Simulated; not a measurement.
# What HF and r²SCAN cost for InAlHF2

InAlHF2 has 5 atoms, and is taken here as neutral and with spin multiplicity 2. A run at the r²SCAN-D4/def2-SVP level (77 basis functions) finished in 6.9 s, on 1 thread of an Arm Neoverse N1. Every run below took under ten seconds.

Neighbour distances: In–F 2.42 to 2.43 Å, Al–F 1.82 Å, Al–H 1.61 Å. Single points, run with an electronic-structure code. Settings: unrestricted. Each run used 1 thread of an Arm Neoverse N1.

| Method | Basis | Energy (hartree) | Wall time | Notes |
| --- | --- | --- | --- | --- |
| r²SCAN-D4 | def2-SVP (77 functions) | −632.70614 | 6.9 s | no search from other starts; core potential |
| HF | STO-3G (47 functions) | −6118.55151 | 5.4 s |  |

No cost ratio is given, since the runs differ in settings.

The r²SCAN-D4/def2-SVP run was launched with `dft run input.yaml --threads 1 --pin off --max-ram 2610MiB --events-out events.jsonl --progress --plain --runs-dir runs`.

Each time is the wall time of a single run on a host shared with other jobs, which makes it rough. The times of the program are those of a development build of December 2026. Unless noted, its times include a search for a lower state from other starts. The results hold for the settings shown, and need not be converged.
